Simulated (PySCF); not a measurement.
# C5H9ClGe at 2 levels of theory: results, times and hardware

C5H9ClGe (SMILES C=C[C]1(Cl)C[CH2][GeH2]1) has 16 atoms, and is taken here as neutral and with spin multiplicity 1. An NMR calculation at the PBE0/pcSseg-1 level (195 basis functions) took 24 s in PySCF, on 1 thread of an Arm Neoverse V2.

Neighbour distances include: Ge–C 1.99 to 2.01 Å, C–Cl 1.80 Å, C–C 1.32 to 1.54 Å, Ge–H 1.51 Å. NMR calculations, computed with PySCF 2.14.0 (with in-house routines). Settings: pcSseg-1 (195 functions); density fitting. Each one ran with 1 thread of an Arm Neoverse V2.

| Method | Mean C shielding (ppm) | Mean H shielding (ppm) | HOMO–LUMO gap (eV) | Wall time |
| --- | --- | --- | --- | --- |
| BHandHLYP | 104.6 | 27.95 | 9.46 | 23 s |
| PBE0 | 104.9 | 27.65 | 7.17 | 24 s |

Each time is the wall time of a single run on a shared host, where other jobs can slow it. The results hold for the settings shown, and need not be converged.
